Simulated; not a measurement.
# Timings for Al10Si2O19: PBE and r²SCAN

The system is a periodic cell of composition Al10Si2O19. A run at the r²SCAN level (31 atoms, 3×7×2 k mesh) took 97 s, on 1 thread of an Intel Xeon 6975P-C (Granite Rapids). Every run below took under five minutes.

Cell: 31 atoms, space group Pm, edges of 7.556, 2.939 and 15.975 Å, angles of 90°, 90.7° and 90°, 11.44 Å³ per atom. Single points with forces, stress, populations and field gradients, run with an electronic-structure code. Settings: a 3×7×2 k mesh; no spin polarisation. Each one ran with 1 thread of an Intel Xeon 6975P-C (Granite Rapids).

| Method | Basis | Gap (eV) | Pressure (GPa) | Largest force (eV/Å) | Wall time |
| --- | --- | --- | --- | --- | --- |
| PBE | PAW, 420 eV | 3.76 | 0.1 | 0.152 | 50 s |
| r²SCAN | PAW, 500 eV | 4.43 | −5.3 | 0.461 | 97 s |

No ratio is drawn from the two times, since the runs differ in settings.

The r²SCAN run was launched with `dft run input.yaml --threads 1 --pin off --max-ram 2560MiB --backend cpu --events-out ev --progress --plain --runs-dir out`.

Times are wall-clock times, each measured once on a shared host, where other jobs can slow it. The times of the program are those of a development build of December 2026. Gaps are read on the k mesh, which can miss the band edges. The results hold for the settings shown, and need not be converged.
